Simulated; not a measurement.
# C4H5BN2O: results and run times by method

C4H5BN2O (SMILES Bn1nccc1C=O) has 13 atoms, and is taken here as neutral and with spin multiplicity 1. A run at the CCSD(T)/def2-SVP level (137 basis functions) took 38 s, on 2 threads of an Intel Xeon at 2.7 GHz. Every run below took under a minute.

Neighbour distances include: C–O 1.20 Å, N–N 1.35 Å, C–N 1.31 to 1.39 Å, C–C 1.38 to 1.47 Å. Single points, run with an electronic-structure code. Each one ran with 2 threads of an Intel Xeon at 2.7 GHz.

| Method | Basis | Energy (hartree) | Correlation energy (hartree) | Wall time | Notes |
| --- | --- | --- | --- | --- | --- |
| MP2 | def2-TZVPP (318 functions) | −364.29229 | −1.34963 | 19 s | 8 frozen orbitals |
| CCSD(T) | def2-SVP (137 functions) | −363.71459 | −1.18539 | 38 s | 8 frozen orbitals |

No ratio is drawn from the two times, since the runs differ in settings.

Another geometry was used too. Neighbour distances include: C–O 1.20 Å, N–N 1.34 Å, C–N 1.31 to 1.39 Å, C–C 1.38 to 1.45 Å. Single point, run with an electronic-structure code. Settings: def2-SVP (137 functions); no search from other starts. r²SCAN-D4 took 3.3 s on 2 threads of an Intel Xeon at 2.7 GHz. Result: energy −364.51456 hartree, HOMO–LUMO gap 3.11 eV.

The CCSD(T)/def2-SVP run was launched with `dft run input.yaml --threads 2 --pin off --max-ram 5220MiB --events-out events.jsonl --progress --plain --runs-dir runs`.

Each time is the wall time of a single run on a host shared with other jobs, which makes it rough. The times of the program are those of a development build of December 2026. Unless noted, its times include a search for a lower state from other starts. The results hold for the settings shown, and need not be converged.
